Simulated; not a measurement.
# What LDA and CCSD(T) cost for C6H14O2

C6H14O2 (SMILES OCCCCCCO) has 22 atoms, and is taken here as neutral and with spin multiplicity 1. A run at the CCSD(T)/def2-TZVPP level (444 basis functions) took 43 s, on one NVIDIA H100 GPU and 2 threads of an AMD EPYC 7R13 (Zen 3). Every run below took under a minute.

Neighbour distances: C–O 1.41 Å, C–C 1.52 Å, O–H 0.96 Å, C–H 1.09 to 1.10 Å. Single points, run with an electronic-structure code. Hardware for each run: one NVIDIA H100 GPU and 2 threads of an AMD EPYC 7R13 (Zen 3).

| Method | Basis | Energy (hartree) | Correlation energy (hartree) | HOMO–LUMO gap (eV) | Dipole (D) | Wall time | Notes |
| --- | --- | --- | --- | --- | --- | --- | --- |
| LDA | def2-TZVPP (444 functions) | −384.34229 | – | 6.18 | – | 3.4 s |  |
| BLYP-D4 | def2-TZVPP (444 functions) | −387.52173 | – | 6.10 | – | 2.8 s |  |
| B97M-V | def2-TZVPP (444 functions) | −387.61998 | – | 6.92 | – | 4.9 s |  |
| r²SCAN-D4 | def2-TZVPP (444 functions) | −387.43970 | – | 7.27 | 0.28 | 4.4 s | also forces |
| CAM-B3LYP-D4 | def2-TZVPP (444 functions) | −387.48854 | – | 10.91 | – | 5.5 s |  |
| HSE06-D4 | def2-TZVPP (444 functions) | −387.19998 | – | 7.89 | – | 3.6 s |  |
| PBE0-D4 | def2-TZVPP (444 functions) | −387.22274 | – | 8.67 | – | 3.8 s |  |
| B2PLYP | def2-TZVPP (444 functions) | −387.33313 | – | – | – | 4.3 s | 8 frozen orbitals |
| MP2 | def2-QZVPP (876 functions) | −386.87902 | −1.63243 | – | – | 14 s | 8 frozen orbitals |
| RPA@PBE | def2-TZVPP (444 functions) | −387.63503 | −2.48589 | – | – | 5.0 s | 8 frozen orbitals |
| CCSD(T) | def2-TZVPP (444 functions) | −386.88488 | −1.65665 | – | – | 43 s | 8 frozen orbitals |

No ratio to LDA/def2-TZVPP is drawn for the higher levels, because of different settings or a GPU on a shared host.

The CCSD(T)/def2-TZVPP run was launched with `dft run in.yaml --threads 2 --pin off --events-out ev --progress --plain --max-ram 22528MiB --backend cuda --devices 0, --max-vram 18GiB`.

Each time is the wall time of a single run on a host shared with other jobs, which makes it rough. Other jobs may have used the GPU too. The program was a development build of December 2026, and later builds may differ in speed. Unless noted, its times include a search for a lower state from other starts. Results belong to these settings; their convergence is not shown here.
